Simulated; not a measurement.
# How long does PBE-QIDH take for CH5BSiZn?

CH5BSiZn has 9 atoms, and is taken here with a charge of +1 and with spin multiplicity 2. A run at the PBE-QIDH/x2c-TZVPPall level (238 basis functions) needed 13 s, on 4 threads of an Arm Neoverse V2. Every run below took under a minute.

Neighbour distances include: Zn–B 2.07 Å, Si–C 1.88 Å, B–Si 1.83 Å, Si–H 1.49 Å. Single points, computed with an electronic-structure code. Settings: unrestricted. Hardware for each run: 4 threads of an Arm Neoverse V2.
- PBEsol-D3(BJ)-ATM (def2-SVPD, 138 functions): 7.0 s; energy −2131.37290 hartree
- PBE-QIDH (x2c-TZVPPall, 238 functions; 12 frozen orbitals): 13 s; energy −2150.96499 hartree

No cost ratio is given, since the runs differ in settings.

The PBE-QIDH/x2c-TZVPPall run was launched with `dft run in.yaml --threads 4 --pin off --events-out ev --progress --plain --max-ram 10444MiB`.

Times are wall-clock times, each measured once on a host shared with other jobs, which makes it rough. The times of the program are those of a development build of December 2026. Unless noted, its times include a search for a lower state from other starts. Results belong to these settings; their convergence is not shown here.
